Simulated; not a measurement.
# Timings for C4H3BBrCl: r²SCAN, CCSD(T) and more

C4H3BBrCl (SMILES ClB1C=CC=C1Br) has 10 atoms, and is taken here as neutral and with spin multiplicity 1. A run at the CCSD(T)/def2-SVP level (135 basis functions) finished in 32 s, on 2 threads of an Intel Xeon Platinum 8259CL (Cascade Lake). Every run below took under a minute.

Neighbour distances include: C–Br 1.88 Å, B–Cl 1.74 Å, C–C 1.35 to 1.51 Å, B–C 1.57 to 1.59 Å. Single points, computed with an electronic-structure code. Each run used 2 threads of an Intel Xeon Platinum 8259CL (Cascade Lake).

| Method | Basis | Energy (hartree) | Correlation energy (hartree) | Wall time | Notes |
| --- | --- | --- | --- | --- | --- |
| MP2 | def2-TZVPP (287 functions) | −3211.06517 | −1.17270 | 20 s | 19 frozen orbitals |
| CCSD(T) | def2-SVP (135 functions) | −3210.25837 | −1.03108 | 32 s | 19 frozen orbitals |

No cost ratio is given, since the runs differ in settings.

Another geometry was used too. Neighbour distances include: C–Br 1.89 Å, B–Cl 1.67 Å, C–C 1.34 to 1.47 Å, B–C 1.57 to 1.59 Å. Single point, run with an electronic-structure code. Settings: def2-SVP (135 functions); no search from other starts. r²SCAN-D4 took 2.8 s on 2 threads of an Intel Xeon Platinum 8259CL (Cascade Lake). Result: energy −3212.70074 hartree, HOMO–LUMO gap 1.81 eV.

The CCSD(T)/def2-SVP run was launched with `dft run input.yaml --threads 2 --pin off --max-ram 5220MiB --events-out events.jsonl --progress --plain --runs-dir runs`.

Each time is the wall time of a single run on a host shared with other jobs, which makes it rough. The times of the program are those of a development build of December 2026. Unless noted, its times include a search for a lower state from other starts. Results belong to these settings; their convergence is not shown here.
